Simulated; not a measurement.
# What PBE and r²SCAN cost for NaCuH3

The system is a crystal of composition NaCuH3. A run at the r²SCAN level (5 atoms, 10×10×10 k mesh) finished in 48 s, on 1 thread of an Arm Neoverse V2. Every run below took under a minute.

Cell: 5 atoms, space group Pm-3m, edges of 3.504 Å, angles of 90°, 8.60 Å³ per atom. Single points with forces, stress, bands on a path, DOS, Bader charges and populations, run with an electronic-structure code. Settings: a 10×10×10 k mesh; no spin polarisation. Each one ran with 1 thread of an Arm Neoverse V2.
- LDA (plane waves to 420 eV with PAW; also fields on a grid): 39 s; no gap, pressure −5.5 GPa
- PBE (plane waves to 420 eV with PAW; also fields on a grid): 40 s; no gap, pressure 0.0 GPa
- r²SCAN (plane waves to 500 eV with PAW): 48 s; no gap, pressure −2.5 GPa

No ratio to PBE is drawn for r²SCAN, since the runs differ in settings.

The r²SCAN run was launched with `dft run input.yaml --threads 1 --pin off --max-ram 2048MiB --backend cpu --events-out ev --progress --plain --runs-dir out`.

Times are wall-clock times, each measured once on a shared host, where other jobs can slow it. The times of the program are those of a development build of December 2026. Results belong to these settings; their convergence is not shown here.
